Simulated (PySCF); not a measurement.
# Eu2I6 at 4 levels of theory: results, times and hardware

Eu2I6 has 8 atoms, and is taken here as neutral and with spin multiplicity 1. A run at the PBE0 level (222 basis functions) took 51 s in PySCF, on 4 threads of an Intel Xeon at 2.7 GHz, building on an earlier run. Every run below took under five minutes.

Neighbour distances: Eu–Eu 4.33 Å, Eu–I 2.87 to 3.08 Å. Single points with forces, run with PySCF 2.14.0. Settings: Eu lcecp-1-SVP with ECP52, I def2-SVP with ECP28 (222 functions); density fitting; 6 f electrons in the core, outside the multiplicity; started from an earlier run. Hardware for each run: 4 threads of an Intel Xeon at 2.7 GHz.
- TPSS: 47 s; energy −1856.70159 hartree, HOMO–LUMO gap 2.92 eV
- HF: 38 s; energy −1850.24382 hartree, HOMO–LUMO gap 9.62 eV
- PBE0: 51 s; energy −1857.43216 hartree, HOMO–LUMO gap 4.41 eV
- ωB97X: 64 s; energy −1857.63513 hartree, HOMO–LUMO gap 8.26 eV

No ratio to TPSS is drawn for PBE0 or ωB97X, because of a start from an earlier run.

The PBE0 run was launched with `OMP_NUM_THREADS=4 python run.py`.

Each time is the wall time of a single run on a host shared with other jobs, which makes it rough. Results belong to these settings; their convergence is not shown here.
